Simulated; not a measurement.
# How long does HSE06 take for Hf32PO62?

The system is a supercell of composition Hf32PO62 with a charge of −1 per cell. A run at the HSE06 level (95 atoms, 1×1×1 shifted k mesh) needed 54 s, on one NVIDIA GB200 GPU and 8 threads of an Arm Neoverse V2. Every run below took under a minute.

Cell: 95 atoms, edges of 10.192, 10.353 and 10.541 Å, angles of 90°, 99.6° and 90°, 11.54 Å³ per atom. Single points with forces, populations and analysis of states, run with an electronic-structure code. Settings: a 1×1×1 shifted k mesh; no spin polarisation; symmetry off. Each one ran with one NVIDIA GB200 GPU and 8 threads of an Arm Neoverse V2.
- r²SCAN (plane waves to 500 eV with PAW): 5.0 s; gap 1.67 eV, largest force 0.266 eV/Å
- HSE06 (plane waves to 420 eV with PAW): 54 s; gap 2.26 eV, largest force 0.203 eV/Å

No ratio is drawn from the two times, since the runs differ in settings.

The HSE06 run was launched with `dft run in.yaml --threads 8 --pin off --max-ram 118750MiB --runs-dir r --events-out ev --progress --plain --backend cuda --devices 0, --max-vram 170GiB`.

Times are wall-clock times, each measured once on a host shared with other jobs, which makes it rough. Other jobs may have used the GPU too. The times of the program are those of a development build of December 2026. Gaps lie between the cell's highest filled and lowest empty level on the k mesh. The results hold for the settings shown, and need not be converged.
